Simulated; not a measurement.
What PBE and HSE06 cost for SrGeN2

The system is a crystal of composition SrGeN2. A run at the HSE06 level (4 atoms, 6×6×2 k mesh) took 14 s, on 4 threads of an Arm Neoverse V1. Every run below took under a minute.

Cell: 4 atoms, space group P3m1, edges of 3.410, 3.410 and 6.342 Å, angles of 90°, 90° and 120°, 15.97 Å³ per atom. Single points with forces and stress, run with an electronic-structure code. Settings: plane waves to 420 eV with PAW; no spin polarisation. Each one ran with 4 threads of an Arm Neoverse V1.

Method  k mesh  Gap (eV)  Pressure (GPa)  Largest force (eV/Å)  Wall time
PBE     6×6×4   none      3.4             0.616                 0.95 s
HSE06   6×6×2   none      −1.0            0.177                 14 s

No cost ratio is given, since the runs differ in settings.

The HSE06 run was launched with:
    dft run input.yaml --threads 4 --pin off --max-ram 3686MiB --backend cpu --events-out ev --progress --plain --runs-dir out

Each time is the wall time of a single run on a shared host, where other jobs can slow it. The times of the program are those of a development build of December 2026. The 6×6×2 mesh is coarse, and a denser one would cost more. Results belong to these settings; their convergence is not shown here.
